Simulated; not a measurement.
Timings for C2H2FMg: PBE, CCSD(T) and more

C2H2FMg has 6 atoms, and is taken here with a charge of +1 and with spin multiplicity 1. A run at the CCSD(T)/def2-TZVPP level (153 basis functions) took 37 s, on 2 threads of an Arm Neoverse V2.

Neighbour distances: Mg–F 1.71 Å, Mg–C 2.37 Å, C–C 1.21 Å, C–H 1.08 Å. Single points, run with an electronic-structure code. Settings: def2-TZVPP (153 functions). Each one ran with 2 threads of an Arm Neoverse V2.

Method     Energy (hartree)  Correlation energy (hartree)  HOMO–LUMO gap (eV)  Wall time  Notes
PBE-D4     −376.81096        –                             –                   1.5 s
r²SCAN-D4  −377.01838        –                             –                   2.9 s
B3LYP-D4   −377.16123        –                             –                   2.3 s
PBE0-D4    −376.83271        –                             6.82                2.1 s
ωB97M-V    −377.06896        –                             –                   6.5 s
CCSD(T)    −376.55923        −0.78288                      –                   37 s       4 frozen orbitals

On like hardware and at like settings, r²SCAN-D4 took about 1.9 times as long as PBE-D4, ωB97M-V about 4.3 times and CCSD(T) about 25 times.

The CCSD(T) run was launched with:
    dft run in.yaml --threads 2 --pin off --events-out ev --progress --plain --max-ram 4352MiB

Each time is the wall time of a single run on a shared host, where other jobs can slow it. The times of the program are those of a development build of December 2026. Unless noted, its times include a search for a lower state from other starts. Results belong to these settings; their convergence is not shown here.
